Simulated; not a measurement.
How long does CCSD(T) take for C2H2Si?

C2H2Si has 5 atoms, and is taken here as neutral and with spin multiplicity 1. A run at the CCSD(T)/def2-TZVPP level (132 basis functions) finished in 6.0 s, on 2 threads of an Arm Neoverse V2. Every run below took under ten seconds.

Neighbour distances: Si–C 1.92 to 2.06 Å, C–C 1.27 Å, Si–H 1.55 Å, C–H 1.07 Å. Single points, run with an electronic-structure code. Settings: def2-TZVPP (132 functions). Each run used 2 threads of an Arm Neoverse V2.

Method     Energy (hartree)  Correlation energy (hartree)  HOMO–LUMO gap (eV)  Wall time  Notes
PBE-D4     −366.53920        –                             –                   0.91 s
r²SCAN-D4  −366.70703        –                             –                   1.9 s
B3LYP-D4   −366.81216        –                             –                   1.1 s
PBE0-D4    −366.56429        –                             4.25                1.1 s
ωB97M-V    −366.73681        –                             –                   3.8 s
CCSD(T)    −366.16402        −0.45662                      –                   6.0 s      7 frozen orbitals

With matching settings and hardware, ωB97M-V took about 2.0 times as long as r²SCAN-D4, and CCSD(T) about 3.2 times.

The CCSD(T) run was launched with:
    dft run in.yaml --threads 2 --pin off --events-out ev --progress --plain --max-ram 4352MiB

Each time is the wall time of a single run on a host shared with other jobs, which makes it rough. The times of the program are those of a development build of December 2026. Unless noted, its times include a search for a lower state from other starts. The results hold for the settings shown, and need not be converged.
